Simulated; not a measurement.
# CH6AlF at 2 levels of theory: results, times and hardware

CH6AlF has 9 atoms, and is taken here as neutral and with spin multiplicity 1. A geometry optimisation at the B3LYP-D4/def2-SVP level (76 basis functions) needed 33 s, on 1 thread of an Arm Neoverse V2.

Neighbour distances at the start include: Al–F 1.67 Å, Al–C 1.96 Å, Al–H 1.58 Å, C–H 1.10 Å. No bond of normal length joins CH4AlF and H2, which come within 2.22 Å. Geometry optimisation, run with an electronic-structure code. Settings: def2-SVP (76 functions). B3LYP-D4 took 33 s on 1 thread of an Arm Neoverse V2. Result: energy −383.87888 hartree, dipole 1.82 D.

Neighbour distances at the start include: Al–F 1.68 Å, Al–C 1.95 Å, Al–H 1.59 Å, C–H 1.10 Å. No bond of normal length joins CH4AlF and H2, which come within 2.13 Å. Geometry optimisation, run with an electronic-structure code. Settings: 6-31G* (61 functions). r²SCAN took 76 s on 1 thread of an Arm Neoverse V1. Result: energy −383.90639 hartree, dipole 1.63 D.

The B3LYP-D4/def2-SVP run was launched with `dft run input.yaml --threads 1 --pin off --max-ram 2048MiB --backend cpu --events-out ev --progress --plain --runs-dir out`.

Each time is the wall time of a single run on a shared host, where other jobs can slow it. The program was a development build of December 2026, and later builds may differ in speed. Unless noted, its times include a search for a lower state from other starts. Results belong to these settings; their convergence is not shown here.
